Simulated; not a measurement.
# The cost of calculations on C6H18N2O2Zr

C6H18N2O2Zr (SMILES CC(C)[NH][Zr]([OH])([OH])[NH]C(C)C) has 29 atoms, and is taken here as neutral and with spin multiplicity 1. A run at the CCSD(T)/def2-TZVPP level (618 basis functions) finished in 1.7 min, on one NVIDIA H100 GPU and 10 threads of an AMD EPYC 7R13 (Zen 3). Every run below took under five minutes.

Neighbour distances include: Zr–O 1.94 to 1.95 Å, Zr–N 2.04 to 2.05 Å, C–N 1.45 Å, C–C 1.52 Å. Single points, run with an electronic-structure code. Settings: core potential. Each run used one NVIDIA H100 GPU and 10 threads of an AMD EPYC 7R13 (Zen 3).

| Method | Basis | Energy (hartree) | Correlation energy (hartree) | HOMO–LUMO gap (eV) | Dipole (D) | Wall time | Notes |
| --- | --- | --- | --- | --- | --- | --- | --- |
| LDA | def2-TZVPP (618 functions) | −542.57415 | – | 4.22 | – | 2.0 s |  |
| BLYP-D4 | def2-TZVPP (618 functions) | −546.72791 | – | 4.27 | – | 2.4 s |  |
| B97M-V | def2-TZVPP (618 functions) | −546.86554 | – | 4.76 | – | 3.3 s |  |
| r²SCAN-D4 | def2-TZVPP (618 functions) | −546.65834 | – | 4.77 | 0.52 | 2.9 s | also forces |
| HSE06-D4 | def2-TZVPP (618 functions) | −546.30220 | – | 5.59 | – | 2.6 s |  |
| PBE0-D4 | def2-TZVPP (618 functions) | −546.33266 | – | 6.33 | – | 2.2 s |  |
| ωB97X-V | def2-TZVPP (618 functions) | −546.72942 | – | 10.17 | – | 3.4 s |  |
| B2PLYP | def2-TZVPP (618 functions) | −546.41204 | – | – | – | 3.7 s | 10 frozen orbitals |
| MP2 | def2-QZVPP (1191 functions) | −545.80402 | −2.51878 | – | – | 7.0 s | 10 frozen orbitals |
| RPA@PBE | def2-TZVPP (618 functions) | −546.83732 | −3.71756 | – | – | 5.5 s | 10 frozen orbitals |
| CCSD(T) | def2-TZVPP (618 functions) | −545.75934 | −2.50169 | – | – | 1.7 min | 10 frozen orbitals |

No ratio to LDA/def2-TZVPP is drawn for the higher levels, because of different settings or a GPU on a shared host.

The CCSD(T)/def2-TZVPP run was launched with `dft run in.yaml --threads 10 --pin off --events-out ev --progress --plain --max-ram 110592MiB --backend cuda --devices 0, --max-vram 75GiB`.

Each time is the wall time of a single run on a shared host, where other jobs can slow it. The times of the program are those of a development build of December 2026. Unless noted, its times include a search for a lower state from other starts. The results hold for the settings shown, and need not be converged.
